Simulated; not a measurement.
How long does CCSD(T) take for SiH2OF?

SiH2OF (SMILES [OH2+][Si]F) has 5 atoms, and is taken here with a charge of +1 and with spin multiplicity 3, which need not be its ground state. A run at the CCSD(T)/def2-TZVPP level (132 basis functions) took 97 s, on 1 thread of an Intel Xeon at 2.5 GHz (Skylake/Cascade Lake). Every run below took under five minutes.

Neighbour distances: Si–F 1.61 Å, Si–O 1.78 Å, O–H 0.98 Å. Single points, computed with an electronic-structure code. Settings: unrestricted. Each one ran with 1 thread of an Intel Xeon at 2.5 GHz (Skylake/Cascade Lake).

Method     Basis                    Energy (hartree)  Wall time  Notes
r²SCAN-D4  def2-SVP (56 functions)  −465.07308        3.0 s      no search from other starts
HF         STO-3G (21 functions)    −458.39477        0.72 s

No cost ratio is given, since the runs differ in settings.

Another geometry was used too. Neighbour distances: Si–F 1.60 Å, Si–O 1.82 Å, O–H 0.98 Å. Single point, computed with an electronic-structure code. Settings: def2-TZVPP (132 functions); unrestricted. CCSD(T) (7 frozen orbitals) took 97 s on 1 thread of an Intel Xeon at 2.5 GHz (Skylake/Cascade Lake). Result: energy −464.78000 hartree, correlation energy −0.58428 hartree.

The CCSD(T)/def2-TZVPP run was launched with:
    dft run input.yaml --threads 1 --pin off --max-ram 2610MiB --events-out events.jsonl --progress --plain --runs-dir runs

Times are wall-clock times, each measured once on a host shared with other jobs, which makes it rough. The times of the program are those of a development build of December 2026. Unless noted, its times include a search for a lower state from other starts. Results belong to these settings; their convergence is not shown here.
